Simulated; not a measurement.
Timings for Ge2Se3: PBE, RPA@PBE and more

Ge2Se3 has 5 atoms, and is taken here with a charge of −1 and with spin multiplicity 2. A run at the RPA@PBE/def2-TZVPD level (279 basis functions) finished in 21 s, on 4 threads of an Arm Neoverse V1, building on an earlier run.

Neighbour distances: Ge–Se 2.48 Å, Ge–Ge 2.69 Å. Single points, computed with an electronic-structure code. Settings: unrestricted; no search from other starts.

Method     Basis                       Energy (hartree)  Correlation energy (hartree)  Wall time  Hardware                    Notes
LDA        def2-TZVPD (279 functions)  −11342.39659      –                             6.5 s      4 threads, Arm Neoverse V1  started from an earlier run
PBE-D4     def2-TZVPD (279 functions)  −11357.24482      –                             15 s       4 threads, Arm Neoverse V2  started from an earlier run
r²SCAN-D4  def2-TZVPD (279 functions)  −11358.88115      –                             27 s       4 threads, Arm Neoverse V1  started from an earlier run
HF         6-31G (135 functions)       −11348.67326      –                             7.5 s      4 threads, Arm Neoverse V2
B3LYP-D4   6-31G (135 functions)       −11357.29783      –                             8.5 s      4 threads, Arm Neoverse V2
PBE0-D4    def2-TZVPD (279 functions)  −11357.56578      –                             29 s       4 threads, Arm Neoverse V1  started from an earlier run
PBE-QIDH   def2-TZVPD (279 functions)  −11355.94289      –                             39 s       4 threads, Arm Neoverse V1  45 frozen orbitals; started from an earlier run
MP2        def2-TZVPD (279 functions)  −11351.77540      −1.30024                      35 s       4 threads, Arm Neoverse V1  45 frozen orbitals; started from an earlier run
RPA@PBE    def2-TZVPD (279 functions)  −11352.26259      −1.89385                      21 s       4 threads, Arm Neoverse V1  45 frozen orbitals; started from an earlier run

With matching settings and hardware, B3LYP-D4/6-31G took about 1.1 times as long as HF/6-31G. No ratio to HF/6-31G is drawn for the other higher levels, since the runs differ in hardware and settings.

The RPA@PBE/def2-TZVPD run was launched with:
    dft run in.yaml --threads 4 --pin off --events-out ev --progress --plain --max-ram 4787MiB

Each time is the wall time of a single run on a shared host, where other jobs can slow it. The times of the program are those of a development build of December 2026. Results belong to these settings; their convergence is not shown here.
